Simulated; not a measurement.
# TaHO3: results and run times by method

TaHO3 has 5 atoms, and is taken here as neutral and with spin multiplicity 1. A run at the CCSD(T)/def2-TZVPP level (163 basis functions) finished in 29 s, on 4 threads of an Intel Xeon Platinum 8375C (Ice Lake), building on an earlier run. Every run below took under a minute.

Neighbour distances: Ta–O 1.69 to 1.96 Å, O–O 1.42 Å, O–H 0.98 Å. Single points, run with an electronic-structure code. Settings: no search from other starts; core potential; started from an earlier run. Hardware for each run: 4 threads of an Intel Xeon Platinum 8375C (Ice Lake).

| Method | Basis | Energy (hartree) | Correlation energy (hartree) | HOMO–LUMO gap (eV) | Dipole (D) | Wall time | Notes |
| --- | --- | --- | --- | --- | --- | --- | --- |
| LDA | def2-TZVP (139 functions) | −281.55112 | – | 1.05 | – | 0.55 s |  |
| PBE-D4 | def2-TZVP (139 functions) | −283.06548 | – | 1.09 | 4.87 | 2.0 s | also forces |
| B97M-V | def2-TZVP (139 functions) | −283.16610 | – | 1.21 | – | 2.8 s |  |
| r²SCAN-D4 | def2-TZVP (139 functions) | −283.15844 | – | 1.35 | – | 2.1 s |  |
| PBE0-D4 | def2-TZVP (139 functions) | −282.98151 | – | 2.91 | – | 1.6 s |  |
| CCSD(T) | def2-TZVPP (163 functions) | −282.62888 | −1.14144 | – | – | 29 s | 3 frozen orbitals |

No ratio to PBE-D4/def2-TZVP is drawn for the higher levels, since the runs differ in settings.

The CCSD(T)/def2-TZVPP run was launched with `dft run in.yaml --threads 4 --pin off --events-out ev --progress --plain --max-ram 3916MiB`.

Times are wall-clock times, each measured once on a shared host, where other jobs can slow it. The program was a development build of December 2026, and later builds may differ in speed. Results belong to these settings; their convergence is not shown here.
